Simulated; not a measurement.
# GaSiNF: results and run times by method

GaSiNF has 4 atoms, and is taken here with a charge of −1 and with spin multiplicity 1. A run at the CCSD(T)/def2-SVPD level (105 basis functions) finished in 15 s, on 1 thread of an Arm Neoverse V2.

Neighbour distances: Ga–F 1.88 Å, Ga–N 2.00 Å, Si–N 1.58 Å. Single points, computed with an electronic-structure code. Hardware for each run: 1 thread of an Arm Neoverse V2.

| Method | Basis | Energy (hartree) | Correlation energy (hartree) | HOMO–LUMO gap (eV) | Wall time | Notes |
| --- | --- | --- | --- | --- | --- | --- |
| PBE0 | def2-TZVPD (174 functions) | −2368.57657 | – | 3.37 | 6.9 s | also forces |
| MP2 | def2-TZVPPD (179 functions) | −2367.00540 | −0.79617 | – | 5.7 s | 16 frozen orbitals |
| CCSD(T) | def2-SVPD (105 functions) | −2366.39245 | −0.71422 | – | 15 s | 16 frozen orbitals |

No ratio to PBE0/def2-TZVPD is drawn for MP2/def2-TZVPPD or CCSD(T)/def2-SVPD, since the runs differ in settings.

Another geometry was used too. Neighbour distances: Ga–F 2.07 Å, Ga–N 2.07 Å, Si–N 1.60 Å. Single point, run with an electronic-structure code. Settings: def2-SVPD (105 functions); no search from other starts. r²SCAN-D4 took 2.4 s on 1 thread of an Arm Neoverse V2. Result: energy −2368.47084 hartree.

The CCSD(T)/def2-SVPD run was launched with `dft run input.yaml --threads 1 --pin off --max-ram 2610MiB --events-out events.jsonl --progress --plain --runs-dir runs`.

Times are wall-clock times, each measured once on a shared host, where other jobs can slow it. The times of the program are those of a development build of December 2026. Unless noted, its times include a search for a lower state from other starts. Results belong to these settings; their convergence is not shown here.
